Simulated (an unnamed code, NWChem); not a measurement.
The cost of calculations on CH6BFSi

CH6BFSi (SMILES CB(F)[SiH3]) has 10 atoms, and is taken here as neutral and with spin multiplicity 1. A run at the MP2/def2-SVP level (90 basis functions) finished in 56 s in NWChem, on 1 thread of an Intel Xeon Platinum 8175M (Skylake).

Neighbour distances include: B–Si 2.05 Å, B–F 1.33 Å, B–C 1.56 Å, Si–H 1.49 Å. Single points with forces, computed with NWChem 7.3.0. Each one ran with 1 thread of an Intel Xeon Platinum 8175M (Skylake).

Method  Basis                    Energy (hartree)  Correlation energy (hartree)  HOMO–LUMO gap (eV)  Dipole (D)  Wall time  Notes
HF      3-21G (52 functions)     −452.03473        –                             –                   –           6.9 s
B3LYP   6-31G* (76 functions)    −455.95003        –                             6.49                1.23        82 s       Cartesian functions
MP2     def2-SVP (90 functions)  −454.75882        −0.51272                      –                   –           56 s       8 frozen orbitals

No ratio to HF/3-21G is drawn for B3LYP/6-31G* or MP2/def2-SVP, since the runs differ in settings.

Neighbour distances at the start include: B–Si 1.92 Å, B–F 1.43 Å, B–C 1.53 Å, Si–H 1.43 to 1.54 Å. Geometry optimisation, computed with the unnamed code. Settings: cc-pVDZ (90 functions), BLYP. Result: energy −455.87851 hartree, dipole 1.32 D.

The MP2/def2-SVP run was launched with:
    nwchem struct.nw > struct.out

Times are wall-clock times, each measured once on a shared host, where other jobs can slow it. The unnamed code was a development build of December 2026. The results hold for the settings shown, and need not be converged.
